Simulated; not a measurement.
The cost of calculations on C4H11AlO

C4H11AlO has 17 atoms, and is taken here as neutral and with spin multiplicity 1. A run at the CCSD(T)/def2-TZVPP level (351 basis functions) finished in 18 s, on one NVIDIA H100 GPU and 2 threads of an AMD EPYC 7R13 (Zen 3). Every run below took under a minute.

Neighbour distances include: Al–O 1.72 Å, Al–C 1.96 Å, C–C 1.34 to 1.49 Å, Al–H 1.59 Å. No bond of normal length joins CH5AlO and C3H6, which come within 2.51 Å. The geometry need not be a minimum. Single points, run with an electronic-structure code.

Method     Basis                       Energy (hartree)  Correlation energy (hartree)  HOMO–LUMO gap (eV)  Wall time  Hardware                                            Notes
BLYP-D4    def2-TZVPP (351 functions)  −476.76403        –                             –                   6.0 s      1 × NVIDIA H100 + 2 threads, AMD EPYC 7R13 (Zen 3)
PBE-D4     def2-TZVPP (351 functions)  −476.40334        –                             –                   4.8 s      1 × NVIDIA H100 + 2 threads, AMD EPYC 7R13 (Zen 3)
B97M-V     def2-TZVPP (351 functions)  −476.77046        –                             –                   14 s       1 × NVIDIA H100 + 2 threads, AMD EPYC 7R13 (Zen 3)
r²SCAN-D4  def2-TZVPP (351 functions)  −476.68144        –                             –                   5.5 s      1 × NVIDIA H100 + 2 threads, AMD EPYC 7R13 (Zen 3)
HF         STO-3G (45 functions)       −468.87054        –                             –                   0.30 s     2 threads, AMD EPYC 7R13 (Zen 3)
B3LYP-D4   def2-TZVPP (351 functions)  −476.90084        –                             –                   4.8 s      1 × NVIDIA H100 + 2 threads, AMD EPYC 7R13 (Zen 3)
PBE0-D4    def2-TZVPP (351 functions)  −476.45493        –                             6.60                7.0 s      1 × NVIDIA H100 + 2 threads, AMD EPYC 7R13 (Zen 3)
ωB97M-V    def2-TZVPP (351 functions)  −476.70650        –                             –                   7.5 s      1 × NVIDIA H100 + 2 threads, AMD EPYC 7R13 (Zen 3)
B2PLYP     def2-TZVPP (351 functions)  −476.52282        –                             –                   6.5 s      1 × NVIDIA H100 + 2 threads, AMD EPYC 7R13 (Zen 3)  10 frozen orbitals
MP2        def2-QZVPP (685 functions)  −475.91556        −1.09709                      –                   10 s       1 × NVIDIA H100 + 2 threads, AMD EPYC 7R13 (Zen 3)  10 frozen orbitals
RPA@PBE    def2-TZVPP (351 functions)  −476.45672        −1.72148                      –                   7.5 s      1 × NVIDIA H100 + 2 threads, AMD EPYC 7R13 (Zen 3)  10 frozen orbitals
CCSD(T)    def2-TZVPP (351 functions)  −475.92749        −1.12771                      –                   18 s       1 × NVIDIA H100 + 2 threads, AMD EPYC 7R13 (Zen 3)  10 frozen orbitals

No ratio to PBE-D4/def2-TZVPP is drawn for the higher levels, because of different settings or a GPU on a shared host.

The CCSD(T)/def2-TZVPP run was launched with:
    dft run in.yaml --threads 2 --pin off --events-out ev --progress --plain --max-ram 32768MiB --backend cuda --devices 0, --max-vram 18GiB

Times are wall-clock times, each measured once on a shared host, where other jobs can slow it. Other jobs may have used the GPU too. The program was a development build of December 2026, and later builds may differ in speed. Unless noted, its times include a search for a lower state from other starts. Results belong to these settings; their convergence is not shown here.
